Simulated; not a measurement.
# Mg5SnN2: results and run times by method

The system is a crystal of composition Mg5SnN2. A run at the r²SCAN level (8 atoms, 12×12×4 k mesh) needed 88 s, on 1 thread of an Arm Neoverse V2. Every run below took under five minutes.

Cell: 8 atoms, space group P3m1, edges of 3.435, 3.435 and 13.846 Å, angles of 90°, 90° and 120°, 17.68 Å³ per atom. Single points with forces and stress, run with an electronic-structure code. Settings: no spin polarisation. Each one ran with 1 thread of an Arm Neoverse V2.
- PBE (plane waves to 420 eV with PAW; 6×6×2 mesh): 8.0 s; no gap, pressure 0.3 GPa, largest force 0.060 eV/Å
- r²SCAN (plane waves to 500 eV with PAW; 12×12×4 mesh): 88 s; no gap, pressure −1.9 GPa, largest force 0.134 eV/Å

No cost ratio is given, since the runs differ in settings.

The r²SCAN run was launched with `dft run input.yaml --threads 1 --pin off --max-ram 2560MiB --backend cpu --events-out ev --progress --plain --runs-dir out`.

Each time is the wall time of a single run on a host shared with other jobs, which makes it rough. The times of the program are those of a development build of December 2026. The results hold for the settings shown, and need not be converged.
